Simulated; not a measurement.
# Timings for Sc2Cu3: PBE and r²SCAN

The system is a crystal of composition Sc2Cu3. A run at the r²SCAN level (5 atoms, 14×14×14 k mesh) needed 52 s, on 1 thread of an Intel Xeon 6975P-C (Granite Rapids). Every run below took under five minutes.

Cell: 5 atoms, space group I4/mmm, edges of 7.857 Å, angles of 155.9°, 155.9° and 34.3°, 16.13 Å³ per atom. Single points with forces and stress, run with an electronic-structure code. Settings: a 14×14×14 k mesh; no spin polarisation. Each run used 1 thread of an Intel Xeon 6975P-C (Granite Rapids).
- PBE (plane waves to 420 eV with PAW; also bands on a path, DOS, Bader charges, populations and fields on a grid): 96 s; no gap, pressure 0.0 GPa, largest force 0.002 eV/Å
- r²SCAN (plane waves to 500 eV with PAW): 52 s; no gap, pressure −2.5 GPa, largest force 0.083 eV/Å

No ratio is drawn from the two times, since the runs differ in settings.

The r²SCAN run was launched with `dft run input.yaml --threads 1 --pin off --max-ram 2560MiB --backend cpu --events-out ev --progress --plain --runs-dir out`.

Each time is the wall time of a single run on a host shared with other jobs, which makes it rough. The program was a development build of December 2026, and later builds may differ in speed. Results belong to these settings; their convergence is not shown here.
